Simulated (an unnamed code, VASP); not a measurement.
# What HSE06 cost for Ga8P8

The system is a slab of composition Ga8P8. A run at the HSE06 level (16 atoms, 4×3×1 k mesh) needed 9.8 s in the unnamed code, on one NVIDIA GB200 GPU and 8 threads of an Arm Neoverse V2.

Cell: 16 atoms, edges of 3.846, 5.438 and 26.460 Å, angles of 90°. Single points with forces, populations and analysis of states, run with the unnamed code. Settings: a 4×3×1 k mesh; no spin polarisation. Hardware for each run: one NVIDIA GB200 GPU and 8 threads of an Arm Neoverse V2.
- r²SCAN (plane waves to 500 eV with PAW): 2.4 s; gap 1.33 eV, largest force 0.099 eV/Å
- HSE06 (plane waves to 420 eV with PAW): 9.8 s; gap 1.74 eV, largest force 0.119 eV/Å

No ratio is drawn from the two times, since the runs differ in settings.

The cell is the same as above. Single points with forces and stress, computed with VASP 6.6.1. Settings: no spin polarisation. Hardware for each run: 1 MPI rank on an Intel Xeon.
- PBEsol (plane waves to 400 eV with PAW (Ga_d, P); 6×4×1 mesh): gap 0.99 eV, largest force 0.028 eV/Å
- r²SCAN (plane waves to 440 eV with PAW (Ga_d, P); 4×3×1 mesh; also fields on a grid): gap 1.33 eV, largest force 0.104 eV/Å

r²SCAN includes a first step with PBE.

Another structure of this composition, at the start: 16 atoms, edges of 6.339, 6.654 and 19.763 Å, angles of 90°. Relaxation of the atoms, run with the unnamed code. Further output: fields on a grid. Settings: plane waves to 500 eV with PAW (an earlier set); a 4×4×1 k mesh; no spin polarisation. r²SCAN took 2.1 min on 4 threads of an Intel Xeon 6975P-C (Granite Rapids). Result: gap 2.17 eV.

The HSE06 run was launched with `dft run in.yaml --threads 8 --pin off --max-ram 118750MiB --runs-dir r --events-out ev --progress --plain --backend cuda --devices 0, --max-vram 170GiB`.

Times are wall-clock times, each measured once on a host shared with other jobs, which makes it rough. Other jobs may have used the GPU too. The unnamed code was a development build of December 2026, and later builds may differ in speed. Gaps lie between the cell's highest filled and lowest empty level on the k mesh. Results belong to these settings; their convergence is not shown here.
